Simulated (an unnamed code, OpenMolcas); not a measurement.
What LDA and CCSD(T) cost for AlBH2F2

AlBH2F2 (SMILES F[B](F)[AlH2]) has 6 atoms, and is taken here as neutral and with spin multiplicity 1. A run at the CCSD(T)/def2-TZVPP level (163 basis functions) needed 29 s in the unnamed code, on 2 threads of an Arm Neoverse V1.

Neighbour distances: Al–B 2.16 Å, B–F 1.33 Å, Al–H 1.59 Å. Single points, run with the unnamed code. Hardware for each run: 2 threads of an Arm Neoverse V1.

Method     Basis                       Energy (hartree)  Correlation energy (hartree)  HOMO–LUMO gap (eV)  Dipole (D)  Wall time  Notes
LDA        def2-TZVPP (163 functions)  −465.73912        –                             3.92                –           0.90 s
BLYP-D4    def2-TZVPP (163 functions)  −468.34327        –                             4.08                –           1.5 s
B97M-V     def2-TZVPP (163 functions)  −468.24078        –                             4.46                –           6.0 s
r²SCAN-D4  def2-TZVPP (163 functions)  −468.22891        –                             4.67                0.86        3.8 s      also forces
HSE06-D4   def2-TZVPP (163 functions)  −468.00001        –                             5.36                –           2.4 s
LC-ωPBE    def2-TZVPP (163 functions)  −468.14277        –                             10.91               –           1.9 s
PBE0-D4    def2-TZVPP (163 functions)  −468.01606        –                             6.13                –           2.2 s
PBE-QIDH   def2-TZVPP (163 functions)  −467.89848        –                             –                   –           3.8 s      8 frozen orbitals
MP2        def2-QZVPP (301 functions)  −467.58980        −0.72683                      –                   –           9.5 s      8 frozen orbitals
RPA@PBE    def2-TZVPP (163 functions)  −467.86146        −1.06737                      –                   –           2.9 s      8 frozen orbitals
CCSD(T)    def2-TZVPP (163 functions)  −467.55510        −0.70933                      –                   –           29 s       8 frozen orbitals

On like hardware and at like settings, PBE-QIDH/def2-TZVPP took about 2.5 times as long as BLYP-D4/def2-TZVPP, RPA@PBE/def2-TZVPP about 1.9 times and CCSD(T)/def2-TZVPP about 19 times. No ratio to BLYP-D4/def2-TZVPP is drawn for r²SCAN-D4/def2-TZVPP or MP2/def2-QZVPP, since the runs differ in settings.

Another geometry was used too. Neighbour distances: Al–B 2.14 Å, B–F 1.33 Å, Al–H 1.56 Å. Single points, computed with OpenMolcas 26.06. Each one ran with 1 thread of an Arm Neoverse V2.

Method  Basis                    Energy (hartree)  Correlation energy (hartree)  HOMO–LUMO gap (eV)  Dipole (D)  Notes
BP86    pcseg-2 (152 functions)  −468.37073        –                             3.64                1.03        RICD fitting; also forces
r²SCAN  6-31G** (70 functions)   −468.08979        –                             4.08                0.79        also forces
HF      def2-SVP (70 functions)  −466.47596        –                             11.73               1.40        also forces
PBE0    def2-SVP (70 functions)  −467.65139        –                             5.67                0.99        also forces
CCSD    cc-pVDZ (70 functions)   −467.27978        −0.54154                      –                   –           8 frozen orbitals

The CCSD(T)/def2-TZVPP run was launched with:
    dft run in.yaml --threads 2 --pin off --events-out ev --progress --plain --max-ram 4352MiB

Times are wall-clock times, each measured once on a shared host, where other jobs can slow it. The unnamed code was a development build of December 2026, and later builds may differ in speed. Unless noted, its times include a search for a lower state from other starts. The results hold for the settings shown, and need not be converged.
